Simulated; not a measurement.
# LiB2H2O at 6 levels of theory: results, times and hardware

LiB2H2O has 6 atoms, and is taken here as neutral and with spin multiplicity 2. A run at the CCSD(T)/def2-TZVPP level (140 basis functions) took 40 s, on 2 threads of an Arm Neoverse V2. Every run below took under a minute.

Neighbour distances include: B–O 1.25 Å, Li–O 1.79 Å, B–B 1.61 Å, Li–B 2.12 Å. Single points, computed with an electronic-structure code. Settings: def2-TZVPP (140 functions); unrestricted. Each one ran with 2 threads of an Arm Neoverse V2.
- PBE-D4: 2.0 s; energy −133.55327 hartree
- r²SCAN-D4: 4.5 s; energy −133.66625 hartree
- B3LYP-D4: 2.2 s; energy −133.76384 hartree
- PBE0-D4: 2.2 s; energy −133.56655 hartree
- ωB97M-V: 8.5 s; energy −133.68181 hartree
- CCSD(T) (3 frozen orbitals): 40 s; energy −133.45045 hartree, correlation energy −0.50706 hartree

No ratio to PBE-D4 is drawn for the higher levels, because of different settings or searches for a lower state.

The CCSD(T) run was launched with `dft run in.yaml --threads 2 --pin off --events-out ev --progress --plain --max-ram 4352MiB`.

Each time is the wall time of a single run on a host shared with other jobs, which makes it rough. The times of the program are those of a development build of December 2026. Unless noted, its times include a search for a lower state from other starts. The results hold for the settings shown, and need not be converged.
